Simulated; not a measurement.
# Timings for RbLiMn3O4: PBE and r²SCAN

The system is a crystal of composition RbLiMn3O4. A run at the r²SCAN level (9 atoms, 6×6×4 k mesh) finished in 90 s, on 2 threads of an Intel Xeon Platinum 8488C (Sapphire Rapids). Every run below took under five minutes.

Cell: 9 atoms, space group Cm, edges of 3.598, 6.231 and 6.395 Å, angles of 83.6°, 73.7° and 73.2°, 14.63 Å³ per atom. Single point with forces, DOS, populations and fields on a grid, run with an electronic-structure code. Settings: plane waves to 420 eV with PAW; an 8×8×8 k mesh; spin-polarised; started from an earlier run. PBE took 3.6 min on 2 threads of an Arm Neoverse N1. Result: no gap, largest force 0.288 eV/Å, net moment 15.00 μB.

Another cell: 9 atoms, space group Cm, edges of 6.231, 6.231 and 8.418 Å, angles of 131°, 131° and 33.6°, 14.63 Å³ per atom. Single point with forces, stress and populations, run with an electronic-structure code. Settings: plane waves to 500 eV with PAW; a 6×6×4 k mesh; spin-polarised. r²SCAN took 90 s on 2 threads of an Intel Xeon Platinum 8488C (Sapphire Rapids). Result: gap 0.42 eV, pressure −5.4 GPa, largest force 0.325 eV/Å, net moment 15.00 μB.

The r²SCAN run was launched with `dft run input.yaml --threads 2 --pin off --max-ram 5120MiB --backend cpu --events-out ev --progress --plain --runs-dir out`.

Each time is the wall time of a single run on a host shared with other jobs, which makes it rough. The program was a development build of December 2026, and later builds may differ in speed. With spin, its times can include a search for a lower state. Gaps are read on the k mesh, which can miss the band edges. Some runs may not have reached the lowest state. Results belong to these settings; their convergence is not shown here.
